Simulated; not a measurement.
# How long does PBE0 take for AlPH4ClF?

AlPH4ClF has 8 atoms, and is taken here as neutral and with spin multiplicity 1. A geometry optimisation at the PBE0-D4/6-31G* level (80 basis functions) finished in 55 s, on 1 thread of an Arm Neoverse V2. Every run below took under five minutes.

Neighbour distances at the start: Al–Cl 2.08 Å, Al–F 1.65 Å, P–H 1.43 Å, Al–H 1.56 Å. No bond of normal length joins AlHClF and PH3, which come within 1.88 Å. Geometry optimisation, computed with an electronic-structure code. Settings: def2-SVP (88 functions). CAM-B3LYP took 1.8 min on 2 threads of an AMD EPYC 7571. Result: energy −1145.94069 hartree, dipole 1.38 D.

Neighbour distances at the start: Al–Cl 2.09 Å, Al–F 1.65 Å, P–H 1.43 Å, Al–H 1.56 Å. No bond of normal length joins AlHClF and PH3, which come within 1.88 Å. Geometry optimisation, run with an electronic-structure code. Settings: 6-31G* (80 functions). PBE0-D4 took 55 s on 1 thread of an Arm Neoverse V2. Result: energy −1145.80257 hartree, dipole 1.37 D.

The PBE0-D4/6-31G* run was launched with `dft run input.yaml --threads 1 --pin off --max-ram 2048MiB --backend cpu --events-out ev --progress --plain --runs-dir out`.

Each time is the wall time of a single run on a host shared with other jobs, which makes it rough. The times of the program are those of a development build of December 2026. Unless noted, its times include a search for a lower state from other starts. Results belong to these settings; their convergence is not shown here.
